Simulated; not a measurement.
# The cost of calculations on CH3GeLiSn

CH3GeLiSn has 7 atoms, and is taken here as neutral and with spin multiplicity 1. A run at the r²SCAN-D4/def2-SVP level (96 basis functions) finished in 2.2 s, on 2 threads of an Arm Neoverse V1. Every run below took under ten seconds.

Neighbour distances include: Sn–C 1.99 Å, Ge–C 1.80 Å, Li–Ge 2.76 Å, Li–C 2.12 Å. No bond of normal length joins CHGeLiSn, H and H, which come within 0.81 Å. Single points, run with an electronic-structure code. Each one ran with 2 threads of an Arm Neoverse V1.
- r²SCAN-D4 (def2-SVP, 96 functions; no search from other starts; core potential): 2.2 s; energy −2338.33701 hartree
- HF (STO-3G, 58 functions): 0.62 s; energy −8061.36701 hartree

No cost ratio is given, since the runs differ in settings.

The r²SCAN-D4/def2-SVP run was launched with `dft run input.yaml --threads 2 --pin off --max-ram 4350MiB --events-out events.jsonl --progress --plain --runs-dir runs`.

Each time is the wall time of a single run on a host shared with other jobs, which makes it rough. The times of the program are those of a development build of December 2026. Unless noted, its times include a search for a lower state from other starts. Results belong to these settings; their convergence is not shown here.
